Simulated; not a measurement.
# What PBE and r²SCAN cost for EuBr3

The system is a crystal of composition EuBr3. A run at the r²SCAN level (4 atoms, 10×10×10 k mesh) finished in 47 s, on 2 threads of an Arm Neoverse V2. Every run below took under a minute.

Cell: 4 atoms, space group Fm-3m, edges of 5.399 Å, angles of 60°, 27.82 Å³ per atom. Single points with forces, stress and populations, computed with an electronic-structure code. Settings: a 10×10×10 k mesh; spin-polarised. Each one ran with 2 threads of an Arm Neoverse V2.

| Method | Basis | Gap (eV) | Pressure (GPa) | Net moment (μB) | Wall time | Notes |
| --- | --- | --- | --- | --- | --- | --- |
| PBE | PAW, 420 eV | none | 0.0 | 6.00 | 16 s |  |
| r²SCAN | PAW, 500 eV | none | −0.5 | 6.00 | 47 s | also fields on a grid |

No ratio is drawn from the two times, since the runs differ in settings.

The r²SCAN run was launched with `dft run input.yaml --threads 2 --pin off --max-ram 2662MiB --backend cpu --events-out ev --progress --plain --runs-dir out`.

Times are wall-clock times, each measured once on a host shared with other jobs, which makes it rough. The program was a development build of December 2026, and later builds may differ in speed. With spin, its times can include a search for a lower state. The results hold for the settings shown, and need not be converged.
